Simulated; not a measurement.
# Li3Pt at 2 levels of theory: results, times and hardware

The system is a crystal of composition Li3Pt. A relaxation of cell and atoms at the r²SCAN level (8 atoms, 8×8×8 k mesh) took 54 s, on 1 thread of a virtual AMD Turin (Zen 5). Every run below took under a minute.

Starting cell: 8 atoms, space group Pm-3n, edges of 4.856 Å, angles of 90°, 14.31 Å³ per atom. Relaxations of cell and atoms, run with an electronic-structure code. Settings: an 8×8×8 k mesh; no spin polarisation.
- PBE (plane waves to 420 eV with PAW): 24 s on 1 thread of an Arm Neoverse V1; relaxed volume 14.22 Å³/atom, no gap
- r²SCAN (plane waves to 500 eV with PAW): 54 s on 1 thread of a virtual AMD Turin (Zen 5); relaxed volume 13.92 Å³/atom, no gap

No cost ratio is given, since the runs differ in hardware and settings.

The r²SCAN run was launched with `dft run input.yaml --threads 1 --pin off --max-ram 3072MiB --backend cpu --events-out ev --progress --plain --runs-dir out`.

Each time is the wall time of a single run on a shared host, where other jobs can slow it. The times of the program are those of a development build of December 2026. Results belong to these settings; their convergence is not shown here.
